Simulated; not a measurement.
Timings for MgB63N64: PBEsol and HSE06

The system is a supercell of composition MgB63N64 with a charge of +1 per cell. A run at the HSE06 level (128 atoms, 1×1×1 shifted k mesh) took 34 s, on one NVIDIA GB200 GPU and 8 threads of an Arm Neoverse V2.

Cell: 128 atoms, edges of 10.199 Å, angles of 60°, 5.86 Å³ per atom. Single point with forces, populations and analysis of states, computed with an electronic-structure code. Settings: plane waves to 420 eV with PAW; a 1×1×1 shifted k mesh; spin-polarised; symmetry off. HSE06 took 34 s on one NVIDIA GB200 GPU and 8 threads of an Arm Neoverse V2. Result: gap 0.84 eV, largest force 0.384 eV/Å, net moment 2.00 μB.

At one k point in this cell, the results of HSE06 may be off.

Starting cell: 128 atoms, edges of 10.199 Å, angles of 60°, 5.86 Å³ per atom. Its atoms' positions may differ from those above. Relaxation of the atoms, run with an electronic-structure code. Further output: populations. Settings: plane waves to 420 eV with PAW; a 1×1×1 shifted k mesh; spin-polarised; symmetry off. PBEsol took 8.8 s on one NVIDIA GB200 GPU and 8 threads of an Arm Neoverse V2. Result: gap 0.21 eV, net moment 2.00 μB.

The HSE06 run was launched with:
    dft run in.yaml --threads 8 --pin off --max-ram 118750MiB --runs-dir r --events-out ev --progress --plain --backend cuda --devices 0, --max-vram 170GiB

Times are wall-clock times, each measured once on a shared host, where other jobs can slow it. Other jobs may have used the GPU too. The times of the program are those of a development build of December 2026. With spin, its times can include a search for a lower state. Gaps lie between the cell's highest filled and lowest empty level on the k mesh. The 1×1×1 mesh is coarse, and a denser one would cost more. Results belong to these settings; their convergence is not shown here.
